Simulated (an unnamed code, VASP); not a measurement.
# Timings for ScSn23O47: PBE, HSE06 and more

The system is a supercell of composition ScSn23O47 with a charge of +1 per cell. A run at the HSE06 level (71 atoms, 1×1×1 k mesh) took 57 s in the unnamed code, on 8 threads of an Intel Xeon 6975P-C (Granite Rapids), building on an earlier run.

Cell: 71 atoms, edges of 9.655, 9.655 and 9.714 Å, angles of 90°, 12.75 Å³ per atom. Single points with forces, run with the unnamed code. Settings: no spin polarisation. Hardware for each run: 8 threads of an Intel Xeon 6975P-C (Granite Rapids).
- PBE (plane waves to 420 eV with PAW (an earlier set); 2×2×2 shifted mesh; started from an earlier run; also populations and analysis of states): 27 s; gap 1.75 eV, largest force 0.081 eV/Å
- r²SCAN (plane waves to 500 eV with PAW (an earlier set); 1×1×1 mesh): 6.7 s; gap 1.20 eV, largest force 0.338 eV/Å
- HSE06 (plane waves to 420 eV with PAW (an earlier set); 1×1×1 mesh; started from an earlier run; also populations and analysis of states): 57 s; gap 2.27 eV, largest force 0.445 eV/Å

No ratio to PBE is drawn for r²SCAN or HSE06, since the runs differ in settings.

The cell is the same as above. Single point with forces and stress, computed with VASP 6.6.1. Settings: plane waves to 580 eV with PAW (O, Sc_sv, Sn_d); a 1×1×1 k mesh; no spin polarisation; r²SCAN. Result: largest force 0.358 eV/Å.

The HSE06 run was launched with `dft run input.yaml --threads 8 --pin off --max-ram 19783MiB --backend cpu --events-out ev --progress --plain --runs-dir out`.

Each time is the wall time of a single run on a shared host, where other jobs can slow it. The times of the unnamed code are those of a development build of December 2026. Gaps lie between the cell's highest filled and lowest empty level on the k mesh. The results hold for the settings shown, and need not be converged.
